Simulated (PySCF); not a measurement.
# Timings for C3H11GeNO2: ωB97X-D and PBE0

C3H11GeNO2 (SMILES C[NH][GeH]([O]C)[O]C) has 18 atoms, and is taken here as neutral and with spin multiplicity 1. An NMR calculation at the PBE0/pcSseg-1 level (198 basis functions) finished in 31 s in PySCF, on 1 thread of an Arm Neoverse V1. Every run below took under a minute.

Neighbour distances include: Ge–O 1.74 to 1.76 Å, Ge–N 1.82 Å, C–O 1.41 to 1.42 Å, C–N 1.46 Å. NMR calculations, computed with PySCF 2.14.0 (with in-house routines). Settings: pcSseg-1 (198 functions); density fitting. Each run used 1 thread of an Arm Neoverse V1.

| Method | Mean C shielding (ppm) | Mean H shielding (ppm) | HOMO–LUMO gap (eV) | Wall time | Notes |
| --- | --- | --- | --- | --- | --- |
| PBE0 | 139.3 | 28.26 | 7.67 | 31 s | also field gradients |
| ωB97X-D | 139.4 | 28.42 | 11.37 | 39 s |  |

No cost ratio is given, since the runs differ in settings.

Each time is the wall time of a single run on a shared host, where other jobs can slow it. Results belong to these settings; their convergence is not shown here.
